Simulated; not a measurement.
# The cost of calculations on ZrO2

The system is a periodic cell of composition ZrO2. A run at the HSE06 level (96 atoms, 1×1×1 k mesh) needed 15 min, on 7 threads of an Arm Neoverse V2.

Cell: 96 atoms, space group P1, edges of 10.513, 10.100 and 10.141 Å, angles of 90°, 11.22 Å³ per atom. Single points with forces, populations and analysis of states, computed with an electronic-structure code. Settings: plane waves to 420 eV with PAW; a 1×1×1 k mesh; no spin polarisation. Each run used 7 threads of an Arm Neoverse V2.
- PBE: 35 s; gap 2.21 eV, largest force 9.884 eV/Å
- HSE06: 15 min; gap 3.57 eV, largest force 10.322 eV/Å

No ratio is drawn from the two times, because of possibly different loads on the hosts. The gap is 1.36 eV wider with HSE06 than with PBE. The forces show that the atoms are well away from equilibrium.

The HSE06 run was launched with `dft run in.yaml --threads 7 --pin off --max-ram 13300MiB --runs-dir r --events-out ev --progress --plain`.

Times are wall-clock times, each measured once on a shared host, where other jobs can slow it. The program was a development build of December 2026, and later builds may differ in speed. Gaps are read on the k mesh, which can miss the band edges. The results hold for the settings shown, and need not be converged.
